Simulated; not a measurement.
Timings for RhCl3: PBEsol and r²SCAN

The system is a crystal of composition RhCl3. A relaxation of cell and atoms at the r²SCAN+rVV10 level (8 atoms, 6×6×8 k mesh) took 93 s, on 4 threads of an Arm Neoverse V1. Every run below took under ten minutes.

Starting cell: 8 atoms, space group P6_3/mmc, edges of 8.968, 8.968 and 3.291 Å, angles of 90°, 90° and 120°, 28.65 Å³ per atom. Relaxation of cell and atoms, computed with an electronic-structure code. Settings: plane waves to 500 eV with PAW; a 6×6×8 k mesh; no spin polarisation. r²SCAN+rVV10 took 93 s on 4 threads of an Arm Neoverse V1. Result: relaxed volume 25.90 Å³/atom, gap 0.33 eV.

Starting cell: 8 atoms, space group P1, edges of 9.050, 8.916 and 3.287 Å, angles of 89.3°, 90.7° and 120°, 28.71 Å³ per atom. Relaxation of cell and atoms, computed with an electronic-structure code. Settings: plane waves to 420 eV with PAW; a 3×3×6 k mesh; no spin polarisation. PBEsol took 5.2 min on 4 threads of an Arm Neoverse V1. Result: relaxed volume 25.24 Å³/atom, gap 0.35 eV.

The r²SCAN+rVV10 run was launched with:
    dft run input.yaml --threads 4 --pin off --max-ram 4608MiB --backend cpu --events-out ev --progress --plain --runs-dir out

Each time is the wall time of a single run on a host shared with other jobs, which makes it rough. The program was a development build of December 2026, and later builds may differ in speed. Gaps are read on the k mesh, which can miss the band edges. The results hold for the settings shown, and need not be converged.
